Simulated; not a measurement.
# Timings for Cs2CaF4: PBEsol and r²SCAN

The system is a crystal of composition Cs2CaF4. A relaxation of cell and atoms at the r²SCAN+rVV10 level (7 atoms, 6×6×6 k mesh) finished in 63 s, on 4 threads of an Intel Xeon 6975P-C (Granite Rapids).

Starting cell: 7 atoms, space group R-3m, edges of 12.239 Å, angles of 18.8°, 23.85 Å³ per atom. Relaxation of cell and atoms, run with an electronic-structure code. Settings: plane waves to 500 eV with PAW; a 6×6×6 k mesh; no spin polarisation. r²SCAN+rVV10 took 63 s on 4 threads of an Intel Xeon 6975P-C (Granite Rapids). Result: relaxed volume 21.03 Å³/atom, gap 3.24 eV.

Starting cell: 7 atoms, space group P1, edges of 12.414, 12.439 and 12.450 Å, angles of 18.4°, 18.6° and 18.2°, 23.91 Å³ per atom. Relaxation of cell and atoms, computed with an electronic-structure code. Settings: plane waves to 420 eV with PAW; a 6×6×6 k mesh; no spin polarisation. PBEsol took 4.4 min on 4 threads of an Intel Xeon 6975P-C (Granite Rapids). Result: relaxed volume 20.98 Å³/atom, gap 6.24 eV.

The r²SCAN+rVV10 run was launched with `dft run input.yaml --threads 4 --pin off --max-ram 4608MiB --backend cpu --events-out ev --progress --plain --runs-dir out`.

Each time is the wall time of a single run on a shared host, where other jobs can slow it. The times of the program are those of a development build of December 2026. Gaps are read on the k mesh, which can miss the band edges. The results hold for the settings shown, and need not be converged.
